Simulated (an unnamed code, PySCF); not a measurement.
# Pt3: results and run times by method

Pt3 has 3 atoms, and is taken here as neutral and with spin multiplicity 3, which need not be its ground state. A run at the RPA@PBE/def2-TZVP level (120 basis functions) needed 6.5 s in the unnamed code, on 4 threads of an Arm Neoverse V1, building on an earlier run.

Neighbour distances: Pt–Pt 2.50 Å. Single points, computed with the unnamed code. Settings: def2-TZVP (120 functions); unrestricted; no search from other starts; core potential; started from an earlier run. Each run used 4 threads of an Arm Neoverse V1.

| Method | Energy (hartree) | Correlation energy (hartree) | Wall time | Notes |
| --- | --- | --- | --- | --- |
| LDA | −357.52424 | – | 2.2 s |  |
| PBE-D4 | −358.17118 | – | 3.7 s |  |
| r²SCAN-D4 | −358.17112 | – | 21 s |  |
| B3LYP-D4 | −358.13922 | – | 9.0 s |  |
| HSE06-D4 | −357.97782 | – | 6.0 s |  |
| LC-ωPBE | −357.99635 | – | 14 s |  |
| RPA@PBE | −356.83445 | −1.74315 | 6.5 s | no frozen orbitals |

No ratio to PBE-D4 is drawn for the higher levels, because of a start from an earlier run.

Another geometry was used too. Neighbour distances: Pt–Pt 2.52 Å. Single points with forces, computed with PySCF 2.14.0. Settings: Pt def2-SVP with ECP60 (96 functions); unrestricted; density fitting; started from an earlier run. Each run used 2 threads of an AMD EPYC 7B13 (Zen 3).

| Method | Energy (hartree) |
| --- | --- |
| BLYP | −357.97522 |
| TPSS | −357.94735 |
| HF | −355.14441 |
| PBE0 | −357.94707 |

No ratio to BLYP is drawn for TPSS or PBE0, because of a start from an earlier run. ⟨S²⟩ of the unrestricted determinant reaches 2.24, against 2.00 for a pure spin state.

The RPA@PBE/def2-TZVP run was launched with `dft run in.yaml --threads 4 --pin off --events-out ev --progress --plain --max-ram 3916MiB`.

Each time is the wall time of a single run on a host shared with other jobs, which makes it rough. The times of the unnamed code are those of a development build of December 2026. Results belong to these settings; their convergence is not shown here.
